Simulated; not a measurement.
# What HF and r²SCAN cost for C2H8AlB

C2H8AlB has 12 atoms, and is taken here as neutral and with spin multiplicity 1. A run at the r²SCAN-D4/def2-SVP level (100 basis functions) finished in 1.8 s, on 1 thread of an Intel Xeon 6975P-C (Granite Rapids). Every run below took under ten seconds.

Neighbour distances include: Al–C 2.30 to 2.45 Å, Al–B 2.27 Å, C–C 1.34 Å, B–C 1.63 Å. Single points, computed with an electronic-structure code. Hardware for each run: 1 thread of an Intel Xeon 6975P-C (Granite Rapids).
- r²SCAN-D4 (def2-SVP, 100 functions; no search from other starts): 1.8 s; energy −348.00211 hartree
- HF (STO-3G, 32 functions): 0.16 s; energy −342.77822 hartree

No ratio is drawn from the two times, since the runs differ in settings.

The r²SCAN-D4/def2-SVP run was launched with `dft run input.yaml --threads 1 --pin off --max-ram 2610MiB --events-out events.jsonl --progress --plain --runs-dir runs`.

Times are wall-clock times, each measured once on a shared host, where other jobs can slow it. The program was a development build of December 2026, and later builds may differ in speed. Unless noted, its times include a search for a lower state from other starts. The results hold for the settings shown, and need not be converged.
